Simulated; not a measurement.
# Timings for CH5BClGa: HF and r²SCAN

CH5BClGa has 9 atoms, and is taken here as neutral and with spin multiplicity 1. A run at the r²SCAN-D4/def2-SVP level (103 basis functions) needed 1.9 s, on 2 threads of an Arm Neoverse V1. Every run below took under ten seconds.

Neighbour distances include: Ga–Cl 2.61 Å, B–Cl 1.70 Å, B–C 1.56 Å, C–H 1.08 to 1.10 Å. No bond of normal length joins CH4BClGa and H, which come within 2.02 Å. Single points, computed with an electronic-structure code. Hardware for each run: 2 threads of an Arm Neoverse V1.

| Method | Basis | Energy (hartree) | Wall time | Notes |
| --- | --- | --- | --- | --- |
| r²SCAN-D4 | def2-SVP (103 functions) | −2450.47356 | 1.9 s | no search from other starts |
| HF | STO-3G (42 functions) | −2420.03289 | 1.2 s |  |

No ratio is drawn from the two times, since the runs differ in settings.

The r²SCAN-D4/def2-SVP run was launched with `dft run input.yaml --threads 2 --pin off --max-ram 4350MiB --events-out events.jsonl --progress --plain --runs-dir runs`.

Times are wall-clock times, each measured once on a shared host, where other jobs can slow it. The program was a development build of December 2026, and later builds may differ in speed. Unless noted, its times include a search for a lower state from other starts. The results hold for the settings shown, and need not be converged.
